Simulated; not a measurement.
# Timings for C2LiO: PBE, B3LYP and more

C2LiO has 4 atoms, and is taken here with a charge of −1 and with spin multiplicity 1. A run at the B3LYP-D4/def2-TZVPPD level (136 basis functions) needed 3.3 s, on 2 threads of an Arm Neoverse V2.

Neighbour distances: C–O 1.44 to 1.46 Å, C–C 1.36 Å, Li–C 1.93 Å. Single points, run with an electronic-structure code. Settings: def2-TZVPPD (136 functions). Each run used 2 threads of an Arm Neoverse V2.

| Method | Energy (hartree) | HOMO–LUMO gap (eV) | Wall time |
| --- | --- | --- | --- |
| PBE-D4 | −158.66791 | – | 3.1 s |
| r²SCAN-D4 | −158.76278 | – | 5.5 s |
| B3LYP-D4 | −158.85906 | – | 3.3 s |
| PBE0-D4 | −158.64968 | 0.92 | 2.6 s |
| ωB97M-V | −158.78533 | – | 7.0 s |

At the same numerical settings on the same kind of machine, r²SCAN-D4 took about 1.8 times as long as PBE-D4, and ωB97M-V about 2.3 times. The highest filled level lies above zero in at least one run, where the extra charge is then held only by the finite basis.

The B3LYP-D4 run was launched with `dft run in.yaml --threads 2 --pin off --events-out ev --progress --plain --max-ram 4352MiB`.

Times are wall-clock times, each measured once on a host shared with other jobs, which makes it rough. The program was a development build of December 2026, and later builds may differ in speed. Unless noted, its times include a search for a lower state from other starts. The results hold for the settings shown, and need not be converged.
